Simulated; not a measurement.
# How long does r²SCAN take for AlGeHClF2?

AlGeHClF2 has 6 atoms, and is taken here as neutral and with spin multiplicity 2. A run at the r²SCAN-D4/def2-SVP level (101 basis functions) finished in 3.9 s, on 2 threads of an Intel Xeon Platinum 8259CL (Cascade Lake). Every run below took under ten seconds.

Neighbour distances: Al–Ge 2.56 Å, Al–Cl 2.03 Å, Al–F 1.65 to 1.73 Å, Ge–H 1.60 Å. Single points, computed with an electronic-structure code. Settings: unrestricted. Hardware for each run: 2 threads of an Intel Xeon Platinum 8259CL (Cascade Lake).
- r²SCAN-D4 (def2-SVP, 101 functions; no search from other starts): 3.9 s; energy −2979.30891 hartree
- HF (STO-3G, 47 functions): 1.2 s; energy −2942.10732 hartree

No cost ratio is given, since the runs differ in settings.

The r²SCAN-D4/def2-SVP run was launched with `dft run input.yaml --threads 2 --pin off --max-ram 4350MiB --events-out events.jsonl --progress --plain --runs-dir runs`.

Times are wall-clock times, each measured once on a host shared with other jobs, which makes it rough. The program was a development build of December 2026, and later builds may differ in speed. Unless noted, its times include a search for a lower state from other starts. Results belong to these settings; their convergence is not shown here.
